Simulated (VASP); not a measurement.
# Timings for Th2ZnBr2: PBE and HSE06

The system is a crystal of composition Th2ZnBr2. A run at the HSE06 level (5 atoms, 3×3×1 k mesh) took 9.0 min in VASP, with 1 MPI rank on an Intel Xeon Platinum 8488C (Sapphire Rapids). Every run below took under ten minutes.

Cell: 5 atoms, space group P-3m1, edges of 4.918, 4.918 and 7.886 Å, angles of 90°, 90° and 120°, 33.04 Å³ per atom. Single points with forces and stress, run with VASP 6.6.1. Settings: no spin polarisation. Hardware for each run: 1 MPI rank on an Intel Xeon Platinum 8488C (Sapphire Rapids).

| Method | Basis | k mesh | Gap (eV) | Pressure (GPa) | Largest force (eV/Å) | Wall time |
| --- | --- | --- | --- | --- | --- | --- |
| PBE | PAW (Br, Th, Zn), 500 eV | 8×8×5 | none | −0.8 | 0.824 | 5.3 min |
| HSE06 | PAW (Br, Th, Zn), 400 eV | 3×3×1 | none | −2.0 | 1.023 | 9.0 min |

No cost ratio is given, since the runs differ in settings. The forces show that the atoms are well away from equilibrium. The time of HSE06 includes a first step with PBE, which took 15 s. A busy host probably lengthened the run of HSE06.

Each step of the HSE06 run was launched with `mpirun -np 1 vasp_std > vasp.out`.

Times are wall-clock times, each measured once on a shared host, where other jobs can slow it. The 3×3×1 mesh is coarse, and a denser one would cost more. Results belong to these settings; their convergence is not shown here.
